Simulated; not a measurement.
The cost of calculations on Si2PH6F

Si2PH6F (SMILES F[SiH-][PH2+][SiH3]) has 10 atoms, and is taken here as neutral and with spin multiplicity 1. A run at the r²SCAN-D4/def2-SVP level (98 basis functions) needed 1.7 s, on 2 threads of an Intel Xeon Platinum 8259CL (Cascade Lake). Every run below took under ten seconds.

Neighbour distances: Si–P 2.24 to 2.36 Å, Si–F 1.64 Å, P–H 1.39 to 1.41 Å, Si–H 1.46 to 1.49 Å. Single points, run with an electronic-structure code. Hardware for each run: 2 threads of an Intel Xeon Platinum 8259CL (Cascade Lake).

Method     Basis                    Energy (hartree)  HOMO–LUMO gap (eV)  Wall time  Notes
r²SCAN-D4  def2-SVP (98 functions)  −1023.28018       3.16                1.7 s      no search from other starts
HF         STO-3G (38 functions)    −1009.59715       –                   0.22 s

No ratio is drawn from the two times, since the runs differ in settings.

The r²SCAN-D4/def2-SVP run was launched with:
    dft run input.yaml --threads 2 --pin off --max-ram 4350MiB --events-out events.jsonl --progress --plain --runs-dir runs

Each time is the wall time of a single run on a shared host, where other jobs can slow it. The program was a development build of December 2026, and later builds may differ in speed. Unless noted, its times include a search for a lower state from other starts. Results belong to these settings; their convergence is not shown here.
